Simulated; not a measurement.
# GaBGeH3Cl at 2 levels of theory: results, times and hardware

GaBGeH3Cl (SMILES [BH2][Ge][GaH][Cl]) has 7 atoms, and is taken here as neutral and with spin multiplicity 1. A run at the r²SCAN-D4/def2-SVP level (111 basis functions) took 2.6 s, on 2 threads of an Intel Xeon Platinum 8259CL (Cascade Lake). Every run below took under ten seconds.

Neighbour distances include: Ga–Ge 2.54 Å, Ga–Cl 2.11 Å, B–Ge 2.00 Å, Ga–H 1.64 Å. Single points, run with an electronic-structure code. Each run used 2 threads of an Intel Xeon Platinum 8259CL (Cascade Lake).
- r²SCAN-D4 (def2-SVP, 111 functions; no search from other starts): 2.6 s; energy −4487.98421 hartree, HOMO–LUMO gap 2.31 eV
- HF (STO-3G, 53 functions): 1.4 s; energy −4433.33827 hartree

No cost ratio is given, since the runs differ in settings.

The r²SCAN-D4/def2-SVP run was launched with `dft run input.yaml --threads 2 --pin off --max-ram 4350MiB --events-out events.jsonl --progress --plain --runs-dir runs`.

Each time is the wall time of a single run on a shared host, where other jobs can slow it. The program was a development build of December 2026, and later builds may differ in speed. Unless noted, its times include a search for a lower state from other starts. The results hold for the settings shown, and need not be converged.
